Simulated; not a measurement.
BSiPH3 at 2 levels of theory: results, times and hardware

BSiPH3 (SMILES B[Si]=P) has 6 atoms, and is taken here as neutral and with spin multiplicity 2. A run at the r²SCAN-D4/def2-SVP level (65 basis functions) finished in 5.4 s, on 1 thread of an Intel Xeon at 2.5 GHz (Skylake/Cascade Lake). Every run below took under ten seconds.

Neighbour distances: Si–P 2.12 Å, B–Si 1.87 Å, P–H 1.40 Å, B–H 1.18 Å. Single points, computed with an electronic-structure code. Settings: unrestricted. Each run used 1 thread of an Intel Xeon at 2.5 GHz (Skylake/Cascade Lake).

Method     Basis                    Energy (hartree)  Wall time  Notes
r²SCAN-D4  def2-SVP (65 functions)  −657.09892        5.4 s      no search from other starts
HF         STO-3G (26 functions)    −648.49031        2.2 s

No cost ratio is given, since the runs differ in settings. ⟨S²⟩ of the unrestricted determinant reaches 1.62, against 0.75 for a pure spin state.

The r²SCAN-D4/def2-SVP run was launched with:
    dft run input.yaml --threads 1 --pin off --max-ram 2610MiB --events-out events.jsonl --progress --plain --runs-dir runs

Each time is the wall time of a single run on a shared host, where other jobs can slow it. The times of the program are those of a development build of December 2026. Unless noted, its times include a search for a lower state from other starts. The results hold for the settings shown, and need not be converged.
